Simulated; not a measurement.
How long does r²SCAN take for BSnNH2Br?

BSnNH2Br (SMILES BrB=[N][SnH2]) has 6 atoms, and is taken here as neutral and with spin multiplicity 2. A run at the r²SCAN-D4/def2-SVP level (96 basis functions) finished in 1.8 s, on 2 threads of an Intel Xeon 6975P-C (Granite Rapids). Every run below took under ten seconds.

Neighbour distances: Sn–N 2.03 Å, B–Br 1.80 Å, B–N 1.26 Å, Sn–H 1.85 Å. Single points, run with an electronic-structure code. Settings: unrestricted. Each one ran with 2 threads of an Intel Xeon 6975P-C (Granite Rapids).

Method     Basis                    Energy (hartree)  Wall time  Notes
r²SCAN-D4  def2-SVP (96 functions)  −2868.90455       1.8 s      no search from other starts; core potential
HF         STO-3G (57 functions)    −8587.26540       1.1 s

No ratio is drawn from the two times, since the runs differ in settings.

The r²SCAN-D4/def2-SVP run was launched with:
    dft run input.yaml --threads 2 --pin off --max-ram 4350MiB --events-out events.jsonl --progress --plain --runs-dir runs

Each time is the wall time of a single run on a shared host, where other jobs can slow it. The program was a development build of December 2026, and later builds may differ in speed. Unless noted, its times include a search for a lower state from other starts. Results belong to these settings; their convergence is not shown here.
